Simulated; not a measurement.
# What PBE and CCSD(T) cost for NaBr

NaBr (SMILES [Br-].[Na+]) has 2 atoms, and is taken here as neutral and with spin multiplicity 1. A run at the CCSD(T)/def2-TZVPPD level (92 basis functions) took 1.9 s, on 2 threads of an Intel Xeon 6975P-C (Granite Rapids).

No bond of normal length joins Na and Br, which come within 5.01 Å. Single points, computed with an electronic-structure code. Settings: def2-TZVPPD (92 functions). Each run used 2 threads of an Intel Xeon 6975P-C (Granite Rapids).

| Method | Energy (hartree) | Correlation energy (hartree) | HOMO–LUMO gap (eV) | Wall time | Notes |
| --- | --- | --- | --- | --- | --- |
| PBE-D4 | −2735.93786 | – | – | 0.80 s |  |
| r²SCAN-D4 | −2736.39317 | – | – | 1.5 s |  |
| B3LYP-D4 | −2736.48343 | – | – | 1.4 s |  |
| PBE0-D4 | −2736.03627 | – | 1.08 | 0.80 s |  |
| ωB97M-V | −2736.27474 | – | – | 2.0 s |  |
| CCSD(T) | −2734.73273 | −0.46637 | – | 1.9 s | 10 frozen orbitals |

On like hardware and at like settings, ωB97M-V took about 1.4 times as long as r²SCAN-D4, and CCSD(T) about 1.2 times. No ratio to r²SCAN-D4 is drawn for PBE0-D4, because of a very short run.

The CCSD(T) run was launched with `dft run in.yaml --threads 2 --pin off --events-out ev --progress --plain --max-ram 5222MiB`.

Times are wall-clock times, each measured once on a host shared with other jobs, which makes it rough. The program was a development build of December 2026, and later builds may differ in speed. Unless noted, its times include a search for a lower state from other starts. The results hold for the settings shown, and need not be converged.
